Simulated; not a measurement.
# How long does PBE0 take for C4H12GeS2?

C4H12GeS2 has 19 atoms, and is taken here with a charge of +1 and with spin multiplicity 2. A run at the PBE0-D4/def2-TZVP level (318 basis functions) finished in 3.0 s, on one NVIDIA H100 GPU and 2 threads of an AMD EPYC 7R13 (Zen 3). Every run below took under ten seconds.

Neighbour distances: Ge–S 2.23 to 2.25 Å, Ge–C 1.95 to 1.96 Å, C–S 1.83 Å, C–H 1.10 Å. Single points, run with an electronic-structure code. Settings: def2-TZVP (318 functions); unrestricted; no search from other starts. Each one ran with one NVIDIA H100 GPU and 2 threads of an AMD EPYC 7R13 (Zen 3).

| Method | Energy (hartree) | Wall time | Notes |
| --- | --- | --- | --- |
| PBE-D4 | −3032.02935 | 1.9 s | started from an earlier run |
| PBE0-D4 | −3032.16578 | 3.0 s |  |
| r²SCAN0-D4 | −3032.68725 | 5.5 s | started from an earlier run |

No ratio to PBE-D4 is drawn for PBE0-D4 or r²SCAN0-D4, because of different settings or a start from an earlier run.

The PBE0-D4 run was launched with `dft run in.yaml --threads 2 --pin off --events-out ev --progress --plain --max-ram 31744MiB --backend cuda --devices 0, --max-vram 18GiB`.

Times are wall-clock times, each measured once on a host shared with other jobs, which makes it rough. Other jobs may have used the GPU too. The times of the program are those of a development build of December 2026. The results hold for the settings shown, and need not be converged.
